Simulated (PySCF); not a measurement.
# How long does PBE0 take for C6H7N3O?

C6H7N3O (SMILES C=Cn1nncc1C(C)=O) has 17 atoms, and is taken here as neutral and with spin multiplicity 1. An NMR calculation at the PBE0/pcSseg-1 level (205 basis functions) finished in 38 s in PySCF, on 1 thread of an Arm Neoverse V2. Every run below took under a minute.

Neighbour distances include: N–N 1.29 to 1.33 Å, C–O 1.21 Å, C–N 1.35 to 1.41 Å, C–C 1.33 to 1.51 Å. NMR calculations, run with PySCF 2.14.0 (with in-house routines). Settings: pcSseg-1 (205 functions); density fitting. Each run used 1 thread of an Arm Neoverse V2.

| Method | Mean C shielding (ppm) | Mean H shielding (ppm) | HOMO–LUMO gap (eV) | Wall time | Notes |
| --- | --- | --- | --- | --- | --- |
| KT2 | 67.5 | 26.10 | 3.37 | 50 s |  |
| PBE0 | 58.0 | 25.80 | 5.28 | 38 s | continuum solvent, tetrahydrofuran |

No cost ratio is given, since the runs differ in settings.

Times are wall-clock times, each measured once on a host shared with other jobs, which makes it rough. The results hold for the settings shown, and need not be converged.
